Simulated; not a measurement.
# What PBE and PBE0 cost for ZnGa11O18

The system is a supercell of composition ZnGa11O18. A run at the PBE0 level (30 atoms, 1×1×1 shifted k mesh) finished in 69 s, on one NVIDIA H100 GPU and 2 threads of an AMD EPYC 7R13 (Zen 3), building on an earlier run. Every run below took under five minutes.

Cell: 30 atoms, edges of 9.250, 5.877 and 6.416 Å, angles of 103.3°, 103.9° and 90°, 10.96 Å³ per atom. Single points with forces, computed with an electronic-structure code. Settings: plane waves to 420 eV with PAW (an earlier set); a 1×1×1 shifted k mesh; spin-polarised; total moment held. Hardware for each run: one NVIDIA H100 GPU and 2 threads of an AMD EPYC 7R13 (Zen 3).
- PBE: 13 s; gap 0.01 eV, largest force 1.003 eV/Å, net moment 1.00 μB
- PBE0 (started from an earlier run): 69 s; gap 1.53 eV, largest force 1.313 eV/Å, net moment 1.00 μB

No ratio is drawn from the two times, since the runs differ in settings. From PBE to PBE0 the gap goes from 0.01 to 1.53 eV. At one k point in this cell, the results of PBE0 may be off. The forces show that the atoms are well away from equilibrium.

Each time is the wall time of a single run on a host shared with other jobs, which makes it rough. Other jobs may have used the GPU too. The times of the program are those of a development build of December 2026. With spin, its times can include a search for a lower state. Gaps lie between the cell's highest filled and lowest empty level on the k mesh. The 1×1×1 mesh is coarse, and a denser one would cost more. Results belong to these settings; their convergence is not shown here.
